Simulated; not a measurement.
The cost of calculations on MgB4

The system is a crystal of composition MgB4. A run at the HSE06 level (20 atoms, 4×4×2 k mesh) took 85 s, on one NVIDIA H100 GPU and 2 threads of an AMD EPYC 7R13 (Zen 3). Every run below took under ten minutes.

Cell: 20 atoms, space group Pnma, edges of 5.483, 4.380 and 7.399 Å, angles of 90°, 8.88 Å³ per atom. Single points with forces, stress and bands on a path, computed with an electronic-structure code. Settings: no spin polarisation. Each one ran with one NVIDIA H100 GPU and 2 threads of an AMD EPYC 7R13 (Zen 3).

Method  Basis        k mesh  Gap (eV)  Pressure (GPa)  Largest force (eV/Å)  Wall time  Notes
PBE     PAW, 420 eV  6×6×4   0.37      1.3             0.076                 16 s       also fields on a grid
r²SCAN  PAW, 500 eV  6×6×4   0.45      0.0             0.003                 15 s       also fields on a grid
HSE06   PAW, 420 eV  4×4×2   0.73      −1.0            0.105                 85 s
PBE0    PAW, 420 eV  4×4×2   1.33      −1.1            0.115                 97 s

No ratio to PBE is drawn for r²SCAN, HSE06 or PBE0, since the runs differ in settings.

Starting cell: 20 atoms, space group Pnma, edges of 5.469, 4.378 and 7.413 Å, angles of 90°, 8.88 Å³ per atom. Relaxations of cell and atoms, computed with an electronic-structure code. Settings: no spin polarisation.

Method  Basis        k mesh  Relaxed volume (Å³/atom)  Gap (eV)  Wall time  Hardware
PBE     PAW, 420 eV  8×8×6   8.95                      0.38      5.6 min    1 thread, Arm Neoverse V2
r²SCAN  PAW, 500 eV  6×8×4   8.88                      0.46      66 s       4 threads, Arm Neoverse V2

No cost ratio is given, since the runs differ in hardware and settings.

The r²SCAN (relaxation) run was launched with:
    dft run input.yaml --threads 4 --pin off --max-ram 8192MiB --backend cpu --events-out ev --progress --plain --runs-dir out

Times are wall-clock times, each measured once on a shared host, where other jobs can slow it. Other jobs may have used the GPU too. The program was a development build of December 2026, and later builds may differ in speed. Gaps are read on the k mesh, which can miss the band edges. Results belong to these settings; their convergence is not shown here.
